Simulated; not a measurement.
# What PBE and MP2 cost for CrH8O4

CrH8O4 has 13 atoms, and is taken here with a charge of +2 and with spin multiplicity 3, which need not be its ground state. A run at the MP2/def2-TZVP level (217 basis functions) finished in 4.4 s, on 4 threads of an Intel Xeon 6975P-C (Granite Rapids), building on an earlier run.

Neighbour distances: Cr–O 2.03 Å, O–H 0.98 Å. Single points, run with an electronic-structure code. Settings: def2-TZVP (217 functions); unrestricted; no search from other starts; started from an earlier run. Each run used 4 threads of an Intel Xeon 6975P-C (Granite Rapids).
- PBE-D4: 4.9 s; energy −1349.21864 hartree
- revPBE-D4: 4.8 s; energy −1349.58842 hartree
- r²SCAN-D4: 9.0 s; energy −1349.61349 hartree
- B3LYP-D4: 9.0 s; energy −1349.82073 hartree
- PBE0-D4: 9.5 s; energy −1349.25019 hartree
- MP2 (9 frozen orbitals): 4.4 s; energy −1348.41528 hartree, correlation energy −1.31122 hartree

No ratio to PBE-D4 is drawn for the higher levels, because of a start from an earlier run. ⟨S²⟩ of the unrestricted determinant reaches 3.01, against 2.00 for a pure spin state.

The MP2 run was launched with `dft run in.yaml --threads 4 --pin off --events-out ev --progress --plain --max-ram 8704MiB`.

Each time is the wall time of a single run on a shared host, where other jobs can slow it. The times of the program are those of a development build of December 2026. The results hold for the settings shown, and need not be converged.
